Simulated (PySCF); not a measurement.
# What BHandHLYP and PBE0 cost for C6H8O2S

C6H8O2S (SMILES C=COC(=O)CC(C)=S) has 17 atoms, and is taken here as neutral and with spin multiplicity 1. An NMR calculation at the PBE0/pcSseg-1 level (200 basis functions) finished in 46 s in PySCF, on 1 thread of an Arm Neoverse V1.

Neighbour distances: C–S 1.62 Å, C–O 1.20 to 1.38 Å, C–C 1.32 to 1.52 Å, C–H 1.07 to 1.09 Å. NMR calculations with field gradients, run with PySCF 2.14.0 (with in-house routines). Settings: density fitting. Hardware for each run: 1 thread of an Arm Neoverse V1.
- BHandHLYP (6-31G*, 146 functions): 22 s; mean C shielding 71.9 ppm, mean H shielding 28.19 ppm, HOMO–LUMO gap 6.49 eV
- PBE0 (pcSseg-1, 200 functions; also a triplet excitation and fields on a grid): 46 s; mean C shielding 53.9 ppm, mean H shielding 27.10 ppm, HOMO–LUMO gap 4.27 eV

No cost ratio is given, since the runs differ in settings.

Times are wall-clock times, each measured once on a shared host, where other jobs can slow it. Results belong to these settings; their convergence is not shown here.
